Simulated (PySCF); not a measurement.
Timings for C3H11N2: ωB97X and PBE0

C3H11N2 (SMILES NCCC[NH3+]) has 16 atoms, and is taken here with a charge of +1 and with spin multiplicity 1. An NMR calculation at the PBE0/pcSseg-1 level (140 basis functions) needed 13 s in PySCF, on 1 thread of an Intel Xeon 6975P-C (Granite Rapids). Every run below took under a minute.

Neighbour distances: C–N 1.43 to 1.50 Å, C–C 1.51 to 1.54 Å, N–H 1.02 to 1.03 Å, C–H 1.10 Å. NMR calculation, computed with PySCF 2.14.0 (with in-house routines). Settings: pcSseg-1 (140 functions); density fitting. PBE0 took 13 s on 1 thread of an Intel Xeon 6975P-C (Granite Rapids). Result: mean C shielding 142.2 ppm, mean H shielding 28.50 ppm, HOMO–LUMO gap 5.31 eV.

The geometry is the same as above. Single point, run with PySCF 2.14.0 (with in-house routines). Settings: def2-TZVP (221 functions); density fitting. ωB97X-D3(BJ) took 13 s on 1 thread of an Intel Xeon 6975P-C (Granite Rapids). Result: energy −230.39599 hartree, HOMO–LUMO gap 9.71 eV.

Each time is the wall time of a single run on a shared host, where other jobs can slow it. The results hold for the settings shown, and need not be converged.
